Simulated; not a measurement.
# Timings for ReSe2: PBE, PBE0 and more

ReSe2 has 3 atoms, and is taken here with a charge of −1 and with spin multiplicity 3, which need not be its ground state. A run at the PBE0-D4/def2-TZVPD level (157 basis functions) took 7.5 s, on 4 threads of an Arm Neoverse V2. Every run below took under a minute.

Neighbour distances: Re–Se 2.22 Å. Single points, computed with an electronic-structure code. Settings: def2-TZVPD (157 functions); unrestricted; no search from other starts; core potential. Hardware for each run: 4 threads of an Arm Neoverse V2.

| Method | Energy (hartree) | Wall time | Notes |
| --- | --- | --- | --- |
| PBE-D4 | −4880.85363 | 3.0 s | started from an earlier run |
| r²SCAN-D4 | −4881.53891 | 17 s | started from an earlier run |
| PBE0-D4 | −4880.93783 | 7.5 s |  |

No ratio to PBE-D4 is drawn for r²SCAN-D4 or PBE0-D4, because of different settings or a start from an earlier run. The highest filled level lies above zero in at least one run, where the extra charge is then held only by the finite basis.

The PBE0-D4 run was launched with `dft run in.yaml --threads 4 --pin off --events-out ev --progress --plain --max-ram 3916MiB`.

Each time is the wall time of a single run on a host shared with other jobs, which makes it rough. The program was a development build of December 2026, and later builds may differ in speed. Results belong to these settings; their convergence is not shown here.
